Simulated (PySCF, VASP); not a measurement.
# Timings for PN: G₀W₀@PBE0 and more

The system is PN in a periodic box. A run at the G₀W₀@PBE0 level (2 atoms, 1×1×1 k mesh) took 4.0 s in PySCF, on 2 threads of an Intel Xeon at 2.7 GHz, building on an earlier run.

Cell: 2 atoms, edges of 9.000, 9.000 and 11.000 Å, angles of 90°. Single points, run with PySCF 2.14.0. Settings: Gaussian basis def2-svp (all-electron); a 1×1×1 k mesh; no spin polarisation; integrals read from an earlier run. Each run used 2 threads of an Intel Xeon at 2.7 GHz.

| Method | Gap (eV) | Correlation energy (eV/atom) | Wall time | Notes |
| --- | --- | --- | --- | --- |
| RPA@PBE | – | −5.807 | 4.2 s | 6 frozen bands; time includes a second solve with a finite-size correction |
| G₀W₀@PBE0 | 12.18 | – | 4.0 s | 6 frozen bands |

No ratio is drawn from the two times, because of a start from an earlier run. The 12.18 eV of G₀W₀@PBE0 is a quasiparticle gap; its starting point has 7.10 eV.

Cell: 2 atoms, edges of 9.000, 9.000 and 11.000 Å, angles of 90°. Its atoms' positions may differ from those above. Single point with forces, computed with VASP 6.6.1. Settings: plane waves to 720 eV with PAW (N, P); a 1×1×1 k mesh; no spin polarisation. RPBE result: gap 4.15 eV, largest force 3.564 eV/Å.

The forces show that the atoms are well away from equilibrium.

The G₀W₀@PBE0 run was launched with `OMP_NUM_THREADS=2 python -u run.py > log`.

Each time is the wall time of a single run on a host shared with other jobs, which makes it rough. Gaps lie between the cell's highest filled and lowest empty level on the k mesh. Results belong to these settings; their convergence is not shown here.
